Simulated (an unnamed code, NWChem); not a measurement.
# CH3ClSb: results and run times by method

CH3ClSb (SMILES [CH3][Sb][Cl]) has 6 atoms, and is taken here as neutral and with spin multiplicity 2. A run at the CCSD(T)/def2-SVPD level (103 basis functions) finished in 3.7 min in the unnamed code, on 1 thread of an Arm Neoverse V1.

Neighbour distances: Sb–Cl 2.36 Å, C–Sb 2.15 Å, C–H 1.09 Å. Single points, run with the unnamed code. Settings: def2-SVPD (103 functions); unrestricted; core potential. Each run used 1 thread of an Arm Neoverse V1.

| Method | Energy (hartree) | Correlation energy (hartree) | Wall time | Notes |
| --- | --- | --- | --- | --- |
| BLYP | −740.13442 | – | 17 s |  |
| PBE | −739.96423 | – | 16 s |  |
| r²SCAN | −740.25429 | – | 37 s |  |
| HF | −738.23678 | – | 7.8 s |  |
| B3LYP | −740.31280 | – | 23 s |  |
| PBE0 | −740.02147 | – | 23 s |  |
| MP2 | −738.63926 | −0.40248 | 8.4 s | 10 frozen orbitals |
| CCSD(T) | −738.69205 | −0.45527 | 3.7 min | 10 frozen orbitals |

No ratio to PBE is drawn for the higher levels, because of different settings or searches for a lower state. MP2 gives 88 % of the correlation energy of CCSD(T).

The geometry is the same as above. Single points with forces, computed with NWChem 7.3.0. Settings: unrestricted; core potential.

| Method | Basis | Energy (hartree) | Correlation energy (hartree) | Dipole (D) | Notes |
| --- | --- | --- | --- | --- | --- |
| PBE | def2-SVP (73 functions) | −739.95009 | – | 2.33 |  |
| TPSS | def2-SVP (73 functions) | −740.14110 | – | 2.45 |  |
| HF | def2-SVP (73 functions) | −738.22447 | – | 2.99 |  |
| PBE0 | def2-SVP (73 functions) | −740.00905 | – | 2.58 |  |
| MP2 | def2-TZVP (136 functions) | −739.12043 | −0.68027 | – | 10 frozen orbitals |

The CCSD(T)/def2-SVPD run was launched with `dft run job.yaml --threads 1 --pin off --max-ram 2610MiB --events-out events.jsonl --progress --plain --runs-dir runs`.

Each time is the wall time of a single run on a host shared with other jobs, which makes it rough. The unnamed code was a development build of December 2026, and later builds may differ in speed. Unless noted, its times include a search for a lower state from other starts. Results belong to these settings; their convergence is not shown here.
